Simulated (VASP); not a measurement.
What PBE and r²SCAN cost for YbRe

The system is a crystal of composition YbRe. A run at the r²SCAN level (2 atoms, 10×10×10 shifted k mesh) needed 2.6 min in VASP, with 1 MPI rank on an AMD EPYC 9R45 (Zen 5). Every run below took under five minutes.

Cell: 2 atoms, space group Pm-3m, edges of 3.350 Å, angles of 90°, 18.80 Å³ per atom. Single points with fields on a grid, run with VASP 6.6.1. Settings: plane waves to 520 eV with PAW (Re, Yb); no spin polarisation. Each run used 1 MPI rank on an AMD EPYC 9R45 (Zen 5).

Method  k mesh            Gap (eV)  Pressure (GPa)  Wall time
PBE     15×15×15          none      2.9             2.2 min
r²SCAN  10×10×10 shifted  none      0.0             2.6 min

No ratio is drawn from the two times, since the runs differ in settings. The time of r²SCAN includes a first step with PBE, which took 34 s.

Each step of the r²SCAN run was launched with:
    mpirun -np 1 vasp_std > vasp.out

Each time is the wall time of a single run on a shared host, where other jobs can slow it. Results belong to these settings; their convergence is not shown here.
